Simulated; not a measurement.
# C5H4BrFO at 3 levels of theory: results, times and hardware

C5H4BrFO (SMILES Cc1c(Br)coc1F) has 12 atoms, and is taken here as neutral and with spin multiplicity 1. A run at the CCSD(T)/def2-SVP level (150 basis functions) needed 71 s, on 4 threads of an Arm Neoverse V1. Every run below took under five minutes.

Neighbour distances include: C–Br 1.88 Å, C–F 1.31 Å, C–O 1.34 to 1.37 Å, C–C 1.36 to 1.49 Å. Single points, computed with an electronic-structure code. Each run used 4 threads of an Arm Neoverse V1.

| Method | Basis | Energy (hartree) | Correlation energy (hartree) | Wall time | Notes |
| --- | --- | --- | --- | --- | --- |
| MP2 | def2-TZVPP (321 functions) | −2940.03641 | −1.55017 | 17 s | 16 frozen orbitals |
| CCSD(T) | def2-SVP (150 functions) | −2939.07097 | −1.32731 | 71 s | 16 frozen orbitals |

No cost ratio is given, since the runs differ in settings.

Another geometry was used too. Neighbour distances include: C–Br 1.87 Å, C–F 1.33 Å, C–O 1.34 to 1.35 Å, C–C 1.36 to 1.49 Å. Single point, run with an electronic-structure code. Settings: def2-SVP (150 functions); no search from other starts. r²SCAN-D4 took 2.5 s on 4 threads of an Arm Neoverse V1. Result: energy −2941.34663 hartree.

The CCSD(T)/def2-SVP run was launched with `dft run input.yaml --threads 4 --pin off --max-ram 7830MiB --events-out events.jsonl --progress --plain --runs-dir runs`.

Each time is the wall time of a single run on a host shared with other jobs, which makes it rough. The times of the program are those of a development build of December 2026. Unless noted, its times include a search for a lower state from other starts. Results belong to these settings; their convergence is not shown here.
